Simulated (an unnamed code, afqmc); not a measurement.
How long does CCSDT(Q) take for B3H?

B3H has 4 atoms, and is taken here as neutral and with spin multiplicity 1. A run at the CCSDT(Q)/cc-pVTZ level (104 basis functions) took 12 s in the unnamed code, on one NVIDIA H100 GPU and 2 threads of an AMD EPYC 7R13 (Zen 3).

Neighbour distances: B–B 1.55 to 1.85 Å, B–H 1.18 Å. Single points, computed with the unnamed code.

Method          Basis                       Energy (hartree)  Correlation energy (hartree)  Wall time  Hardware                                            Notes
PBE             cc-pVTZ (104 functions)     −74.81599         –                             11 s       1 thread, AMD EPYC 7R13 (Zen 3)                     unrestricted
r²SCAN          cc-pVTZ (104 functions)     −74.88426         –                             29 s       1 thread, AMD EPYC 7R13 (Zen 3)                     unrestricted
HF              cc-pVTZ (104 functions)     −74.42482         –                             6.0 s      1 thread, AMD EPYC 7R13 (Zen 3)                     unrestricted
B3LYP           cc-pVTZ (104 functions)     −74.94262         –                             8.5 s      1 thread, AMD EPYC 7R13 (Zen 3)                     unrestricted
PBE0            cc-pVTZ (104 functions)     −74.82010         –                             9.0 s      1 thread, AMD EPYC 7R13 (Zen 3)                     unrestricted
ωB97M-V         cc-pVTZ (104 functions)     −74.89223         –                             15 s       1 thread, AMD EPYC 7R13 (Zen 3)                     unrestricted
B2PLYP          cc-pVTZ (104 functions)     −74.84726         –                             16 s       1 thread, AMD EPYC 7R13 (Zen 3)                     3 frozen orbitals; unrestricted
RPA@PBE         cc-pVTZ (104 functions)     −74.88959         −0.52192                      13 s       1 thread, AMD EPYC 7R13 (Zen 3)                     3 frozen orbitals; unrestricted
SC-NEVPT2(8,8)  cc-pVDZ (47 functions)      −74.64079         –                             4.7 s      1 thread, Arm Neoverse V2                           frozen core
CCSD(T)         cc-pVTZ (104 functions)     −74.73490         −0.34539                      3.6 s      1 thread, AMD EPYC 7R13 (Zen 3)                     3 frozen orbitals
CCSD(T)         def2-QZVPP (201 functions)  −74.75135         −0.35745                      23 s       1 thread, Arm Neoverse V2                           3 frozen orbitals
CCSDT(Q)        cc-pVTZ (104 functions)     −74.73808         −0.34857                      12 s       1 × NVIDIA H100 + 2 threads, AMD EPYC 7R13 (Zen 3)  3 frozen orbitals

No ratio to PBE/cc-pVTZ is drawn for the higher levels, because of different hardware or settings or searches for a lower state. ⟨S²⟩ of the unrestricted determinant reaches 1.41, against 0.00 for a pure spin state. CCSDT(Q)/cc-pVTZ lies 3.18 millihartree below CCSD(T)/cc-pVTZ.

Another geometry was used too. Neighbour distances: B–B 1.49 to 1.60 Å. No bond of normal length joins B3 and H, which come within 2.66 Å. The geometry need not be a minimum. Single point, run with afqmc (an in-house AFQMC program). Settings: cc-pVDZ (47 functions); 10 correlated electrons; integrals made beforehand. AFQMC/HF (phaseless, with the HF trial state; statistical error 4.62 millihartree) result: energy −74.51600 hartree.

The CCSDT(Q)/cc-pVTZ run was launched with:
    dft run in.yaml --threads 2 --pin off --events-out ev --progress --plain --max-ram 24576MiB --backend cuda --devices 0, --max-vram 18GiB

Times are wall-clock times, each measured once on a host shared with other jobs, which makes it rough. Other jobs may have used the GPU too. The times of the unnamed code are those of a development build of December 2026. Unless noted, its times include a search for a lower state from other starts. Results belong to these settings; their convergence is not shown here.
